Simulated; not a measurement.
The cost of calculations on SnF4

SnF4 has 5 atoms, and is taken here with a charge of −1 and with spin multiplicity 2. A run at the CCSD(T)/def2-SVP level (82 basis functions) finished in 53 s, on 1 thread of an Arm Neoverse V2.

Neighbour distances: Sn–F 1.98 to 2.04 Å. Single points, computed with an electronic-structure code. Settings: def2-SVP (82 functions); unrestricted; core potential. Hardware for each run: 1 thread of an Arm Neoverse V2.

Method   Energy (hartree)  Correlation energy (hartree)  Wall time  Notes
BLYP     −613.43218        –                             2.8 s
PBE      −613.13948        –                             2.6 s
r²SCAN   −613.43289        –                             7.2 s
HF       −610.91843        –                             1.4 s
B3LYP    −613.58148        –                             4.2 s
PBE0-D4  −613.14167        –                             4.5 s
ωB97M-V  −613.36343        –                             20 s
B2PLYP   −612.95009        –                             6.0 s      8 frozen orbitals
MP2      −611.77362        −0.85520                      1.7 s      8 frozen orbitals
RPA@PBE  −612.09311        −1.25747                      4.8 s      8 frozen orbitals
CCSD(T)  −611.79311        −0.87469                      53 s       8 frozen orbitals

No ratio to PBE is drawn for the higher levels, because of different settings or searches for a lower state. MP2 gives 98 % of the correlation energy of CCSD(T).

The CCSD(T) run was launched with:
    dft run molecule.yaml --threads 1 --pin off --max-ram 3480MiB --events-out events.jsonl --progress --plain --runs-dir runs

Times are wall-clock times, each measured once on a host shared with other jobs, which makes it rough. The program was a development build of December 2026, and later builds may differ in speed. Unless noted, its times include a search for a lower state from other starts. Results belong to these settings; their convergence is not shown here.
